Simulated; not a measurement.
The cost of calculations on C3H7NO

C3H7NO (SMILES NCCC=O) has 12 atoms, and is taken here as neutral and with spin multiplicity 1. A run at the CCSD(T)/def2-TZVPP level (253 basis functions) needed 2.2 min, on 4 threads of an Arm Neoverse V2.

Neighbour distances include: C–O 1.20 Å, C–N 1.45 Å, C–C 1.50 to 1.52 Å, N–H 1.01 Å. Single points, computed with an electronic-structure code. Each run used 4 threads of an Arm Neoverse V2.

Method      Basis                       Energy (hartree)  Correlation energy (hartree)  HOMO–LUMO gap (eV)  Dipole (D)  Wall time  Notes
LDA         def2-TZVPP (253 functions)  −246.49257        –                             3.65                –           0.95 s
revPBE-D4   def2-TZVPP (253 functions)  −248.54077        –                             3.86                –           1.5 s
B97M-V      def2-TZVPP (253 functions)  −248.55915        –                             4.66                –           6.5 s
r²SCAN-D4   def2-TZVPP (253 functions)  −248.44896        –                             4.37                2.82        3.4 s      also forces
HSE06-D4    def2-TZVPP (253 functions)  −248.29357        –                             5.75                –           2.3 s
PBE0-D4     def2-TZVPP (253 functions)  −248.30737        –                             6.56                –           1.9 s
r²SCAN0-D4  def2-TZVPP (253 functions)  −248.41830        –                             6.92                –           3.2 s
B2PLYP      def2-TZVPP (253 functions)  −248.38849        –                             –                   –           4.1 s      5 frozen orbitals
MP2         def2-QZVPP (495 functions)  −248.09979        −1.01200                      –                   –           21 s       5 frozen orbitals
RPA@PBE     def2-TZVPP (253 functions)  −248.54542        −1.52136                      –                   –           4.8 s      5 frozen orbitals
CCSD(T)     def2-TZVPP (253 functions)  −248.09656        −1.02054                      –                   –           2.2 min    5 frozen orbitals

On like hardware and at like settings, B2PLYP/def2-TZVPP took about 2.7 times as long as revPBE-D4/def2-TZVPP, RPA@PBE/def2-TZVPP about 3.2 times and CCSD(T)/def2-TZVPP about 88 times. No ratio to revPBE-D4/def2-TZVPP is drawn for r²SCAN-D4/def2-TZVPP or MP2/def2-QZVPP, since the runs differ in settings.

Times are wall-clock times, each measured once on a host shared with other jobs, which makes it rough. The program was a development build of December 2026, and later builds may differ in speed. Unless noted, its times include a search for a lower state from other starts. The results hold for the settings shown, and need not be converged.
